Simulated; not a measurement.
How long does RPA@PBE take for FeNH?

FeNH has 3 atoms, and is taken here with a charge of +1 and with spin multiplicity 2. A run at the RPA@PBE/def2-SVP level (50 basis functions) needed 25 s, on 1 thread of an Arm Neoverse V2. Every run below took under five minutes.

Neighbour distances: Fe–N 1.55 Å, N–H 1.02 Å. Single points, run with an electronic-structure code. Settings: def2-SVP (50 functions). Each run used 1 thread of an Arm Neoverse V2.

Method   Energy (hartree)  Correlation energy (hartree)  Wall time  Notes
PBE      −1318.17068       –                             22 s       unrestricted
B97M-V   −1318.15872       –                             64 s       unrestricted
r²SCAN   −1318.41223       –                             40 s       unrestricted
HF       −1316.84112       –                             8.5 s      unrestricted
B3LYP    −1318.48229       –                             35 s       unrestricted
PBE0     −1318.15836       –                             45 s       unrestricted
ωB97M-V  −1318.35399       –                             1.7 min    unrestricted
B2PLYP   −1318.08658       –                             42 s       10 frozen orbitals; unrestricted
MP2      −1317.17292       −0.44360                      6.0 s      6 frozen orbitals; restricted open-shell
RPA@PBE  −1317.33175       −0.65643                      25 s       10 frozen orbitals; unrestricted

No ratio to PBE is drawn for the higher levels, because of different settings or searches for a lower state. ⟨S²⟩ of the unrestricted determinant reaches 3.09, against 0.75 for a pure spin state.

The RPA@PBE run was launched with:
    dft run in.yaml --threads 1 --pin off --events-out ev --progress --plain --max-ram 2393MiB

Times are wall-clock times, each measured once on a host shared with other jobs, which makes it rough. The times of the program are those of a development build of December 2026. Unless noted, its times include a search for a lower state from other starts. Results belong to these settings; their convergence is not shown here.
